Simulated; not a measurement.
# What PBE and PBE0 cost for C6H5F3Ti

C6H5F3Ti has 15 atoms, and is taken here with a charge of +1 and with spin multiplicity 2. A run at the PBE0-D4/def2-TZVP level (354 basis functions) needed 2.0 min, on 4 threads of an Arm Neoverse V1. Every run below took under five minutes.

Neighbour distances: Ti–F 1.74 to 1.75 Å, Ti–C 2.03 Å, C–C 1.40 to 1.41 Å, C–H 1.09 to 1.10 Å. Single points, run with an electronic-structure code. Settings: def2-TZVP (354 functions); unrestricted; no search from other starts. Hardware for each run: 4 threads of an Arm Neoverse V1.

| Method | Energy (hartree) | Wall time | Notes |
| --- | --- | --- | --- |
| PBE-D4 | −1379.96800 | 41 s | started from an earlier run |
| HF | −1376.95632 | 28 s | started from an earlier run |
| PBE0-D4 | −1379.97648 | 2.0 min |  |

No ratio to PBE-D4 is drawn for PBE0-D4, since the runs differ in settings.

The PBE0-D4 run was launched with `dft run in.yaml --threads 4 --pin off --events-out ev --progress --plain --max-ram 4787MiB`.

Times are wall-clock times, each measured once on a shared host, where other jobs can slow it. The program was a development build of December 2026, and later builds may differ in speed. The results hold for the settings shown, and need not be converged.
